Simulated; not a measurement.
# Timings for BSi47C47: PBE, HSE06 and more

The system is a supercell of composition BSi47C47 with a charge of −1 per cell. A run at the HSE06 level (95 atoms, 1×1×1 shifted k mesh) finished in 3.7 min, on 8 threads of an Arm Neoverse V1, building on an earlier run. Every run below took under five minutes.

Cell: 95 atoms, edges of 10.718, 10.718 and 10.129 Å, angles of 90°, 90° and 120°, 10.61 Å³ per atom. Single points with forces, run with an electronic-structure code. Settings: no spin polarisation. Hardware for each run: 8 threads of an Arm Neoverse V1.

| Method | Basis | k mesh | Gap (eV) | Largest force (eV/Å) | Wall time | Notes |
| --- | --- | --- | --- | --- | --- | --- |
| PBE | PAW (an earlier set), 420 eV | 2×2×2 shifted | 0.76 | 0.145 | 55 s | started from an earlier run; also populations and analysis of states |
| r²SCAN | PAW (an earlier set), 500 eV | 1×1×1 shifted | 1.00 | 0.181 | 19 s |  |
| HSE06 | PAW (an earlier set), 420 eV | 1×1×1 shifted | 1.44 | 0.164 | 3.7 min | started from an earlier run; also populations and analysis of states |

No ratio to PBE is drawn for r²SCAN or HSE06, since the runs differ in settings.

The HSE06 run was launched with `dft run input.yaml --threads 8 --pin off --max-ram 19783MiB --backend cpu --events-out ev --progress --plain --runs-dir out`.

Times are wall-clock times, each measured once on a shared host, where other jobs can slow it. The program was a development build of December 2026, and later builds may differ in speed. Gaps lie between the cell's highest filled and lowest empty level on the k mesh. Results belong to these settings; their convergence is not shown here.
